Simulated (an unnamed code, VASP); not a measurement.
# What HSE06 cost for Cd6F12

The system is a slab of composition Cd6F12. A run at the HSE06 level (18 atoms, 4×4×1 k mesh) needed 18 s in the unnamed code, on one NVIDIA GB300 GPU and 8 threads of an Arm Neoverse V2.

Cell: 18 atoms, edges of 3.807, 3.807 and 30.095 Å, angles of 90°, 90° and 120°. Single point with forces, populations and analysis of states, run with the unnamed code. Settings: plane waves to 420 eV with PAW; a 4×4×1 k mesh; no spin polarisation. HSE06 took 18 s on one NVIDIA GB300 GPU and 8 threads of an Arm Neoverse V2. Result: gap 5.29 eV, largest force 0.098 eV/Å.

The cell is the same as above. Single point with forces, stress and fields on a grid, run with VASP 6.6.1. Settings: plane waves to 520 eV with PAW (Cd, F); a 6×6×1 k mesh; no spin polarisation. PBEsol result: gap 3.04 eV, largest force 0.052 eV/Å.

The HSE06 run was launched with `dft run in.yaml --threads 8 --pin off --max-ram 118750MiB --runs-dir r --events-out ev --progress --plain --backend cuda --devices 0,`.

Times are wall-clock times, each measured once on a host shared with other jobs, which makes it rough. Other jobs may have used the GPU too. The unnamed code was a development build of December 2026, and later builds may differ in speed. Gaps lie between the cell's highest filled and lowest empty level on the k mesh. The results hold for the settings shown, and need not be converged.
